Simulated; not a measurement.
# The cost of calculations on BeBSiH2OF

BeBSiH2OF has 7 atoms, and is taken here as neutral and with spin multiplicity 1. A run at the r²SCAN-D4/def2-SVP level (79 basis functions) took 1.3 s, on 2 threads of an Arm Neoverse V1. Every run below took under ten seconds.

Neighbour distances include: Si–O 1.65 Å, B–F 1.35 Å, B–O 1.39 Å, Be–O 1.71 Å. Single points, run with an electronic-structure code. Hardware for each run: 2 threads of an Arm Neoverse V1.
- r²SCAN-D4 (def2-SVP, 79 functions; no search from other starts): 1.3 s; energy −504.97477 hartree
- HF (STO-3G, 31 functions): 0.12 s; energy −497.52431 hartree

No ratio is drawn from the two times, since the runs differ in settings.

The r²SCAN-D4/def2-SVP run was launched with `dft run input.yaml --threads 2 --pin off --max-ram 4350MiB --events-out events.jsonl --progress --plain --runs-dir runs`.

Each time is the wall time of a single run on a shared host, where other jobs can slow it. The program was a development build of December 2026, and later builds may differ in speed. Unless noted, its times include a search for a lower state from other starts. The results hold for the settings shown, and need not be converged.
